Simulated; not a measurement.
# CH2BrI at 2 levels of theory: results, times and hardware

CH2BrI (SMILES Br[CH-][IH+]) has 5 atoms, and is taken here as neutral and with spin multiplicity 1. A run at the r²SCAN-D4/def2-SVP level (82 basis functions) needed 1.2 s, on 2 threads of an Intel Xeon Platinum 8259CL (Cascade Lake).

Neighbour distances: C–I 2.21 Å, C–Br 1.94 Å, I–H 1.60 Å, C–H 1.10 Å. Single points, run with an electronic-structure code. Hardware for each run: 2 threads of an Intel Xeon Platinum 8259CL (Cascade Lake).
- r²SCAN-D4 (def2-SVP, 82 functions; no search from other starts; core potential): 1.2 s; energy −2910.75332 hartree
- HF (STO-3G, 52 functions): 0.50 s; energy −9433.72545 hartree

No cost ratio is given, since the runs differ in settings.

The r²SCAN-D4/def2-SVP run was launched with `dft run input.yaml --threads 2 --pin off --max-ram 4350MiB --events-out events.jsonl --progress --plain --runs-dir runs`.

Each time is the wall time of a single run on a shared host, where other jobs can slow it. The program was a development build of December 2026, and later builds may differ in speed. Unless noted, its times include a search for a lower state from other starts. The results hold for the settings shown, and need not be converged.
